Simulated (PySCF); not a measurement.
# Timings for C6H7F3Si: PBE and PBE0

C6H7F3Si (SMILES CC1=C(C(F)(F)F)C=C[SiH2]1) has 17 atoms, and is taken here as neutral and with spin multiplicity 1. An NMR calculation at the PBE0/pcSseg-1 level (212 basis functions) finished in 29 s in PySCF, on 1 thread of an Intel Xeon 6975P-C (Granite Rapids).

Neighbour distances include: Si–C 1.86 to 1.89 Å, C–F 1.33 to 1.34 Å, C–C 1.35 to 1.50 Å, Si–H 1.49 to 1.50 Å. NMR calculations, computed with PySCF 2.14.0 (with in-house routines). Settings: pcSseg-1 (212 functions); density fitting. Hardware for each run: 1 thread of an Intel Xeon 6975P-C (Granite Rapids).
- PBE: 38 s; mean C shielding 58.2 ppm, mean H shielding 26.94 ppm, HOMO–LUMO gap 3.24 eV
- PBE0 (continuum solvent, cyclohexane): 29 s; mean C shielding 62.0 ppm, mean H shielding 26.98 ppm, HOMO–LUMO gap 5.13 eV

No ratio is drawn from the two times, since the runs differ in settings.

Each time is the wall time of a single run on a shared host, where other jobs can slow it. Results belong to these settings; their convergence is not shown here.
